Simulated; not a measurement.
# Timings for GeSe6: PBE, MP2 and more

GeSe6 has 7 atoms, and is taken here as neutral and with spin multiplicity 1. A run at the MP2/def2-SVP level (224 basis functions) finished in 17 s, on 4 threads of an Arm Neoverse V1, building on an earlier run. Every run below took under a minute.

Neighbour distances: Se–Se 2.25 to 2.50 Å, Ge–Se 2.35 Å. Single points, computed with an electronic-structure code. Settings: no search from other starts; started from an earlier run. Hardware for each run: 4 threads of an Arm Neoverse V1.
- PBE-D4 (def2-TZVP, 336 functions; also forces): 11 s; energy −16484.06958 hartree, HOMO–LUMO gap 2.05 eV, dipole 0.23 D
- r²SCAN-D4 (def2-TZVP, 336 functions): 19 s; energy −16486.42664 hartree, HOMO–LUMO gap 2.32 eV
- B3LYP-D4 (def2-TZVP, 336 functions): 25 s; energy −16486.76957 hartree, HOMO–LUMO gap 3.33 eV
- LC-ωPBE (def2-TZVP, 336 functions): 17 s; energy −16484.16976 hartree, HOMO–LUMO gap 8.07 eV
- PBE0-D4 (def2-TZVP, 336 functions): 35 s; energy −16484.54809 hartree, HOMO–LUMO gap 3.71 eV
- MP2 (def2-SVP, 224 functions; 63 frozen orbitals): 17 s; energy −16474.08909 hartree, correlation energy −1.61257 hartree

No ratio to PBE-D4/def2-TZVP is drawn for the higher levels, since the runs differ in settings.

The MP2/def2-SVP run was launched with `dft run in.yaml --threads 4 --pin off --events-out ev --progress --plain --max-ram 4787MiB`.

Each time is the wall time of a single run on a host shared with other jobs, which makes it rough. The program was a development build of December 2026, and later builds may differ in speed. The results hold for the settings shown, and need not be converged.
